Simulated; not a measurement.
# What HF and r²SCAN cost for AlSiAsH4

AlSiAsH4 (SMILES [AlH+][As-][SiH3]) has 7 atoms, and is taken here as neutral and with spin multiplicity 1. A run at the r²SCAN-D4/def2-SVP level (88 basis functions) took 6.0 s, on 1 thread of an AMD EPYC (Zen 3). Every run below took under ten seconds.

Neighbour distances: Si–As 2.32 Å, Al–As 2.27 Å, Si–H 1.47 to 1.48 Å, Al–H 1.62 Å. Single points, computed with an electronic-structure code. Each run used 1 thread of an AMD EPYC (Zen 3).
- r²SCAN-D4 (def2-SVP, 88 functions; no search from other starts): 6.0 s; energy −2769.68104 hartree, HOMO–LUMO gap 2.56 eV
- HF (STO-3G, 40 functions): 0.81 s; energy −2736.18302 hartree

No ratio is drawn from the two times, since the runs differ in settings.

The r²SCAN-D4/def2-SVP run was launched with `dft run input.yaml --threads 1 --pin off --max-ram 2610MiB --events-out events.jsonl --progress --plain --runs-dir runs`.

Each time is the wall time of a single run on a host shared with other jobs, which makes it rough. The times of the program are those of a development build of December 2026. Unless noted, its times include a search for a lower state from other starts. The results hold for the settings shown, and need not be converged.
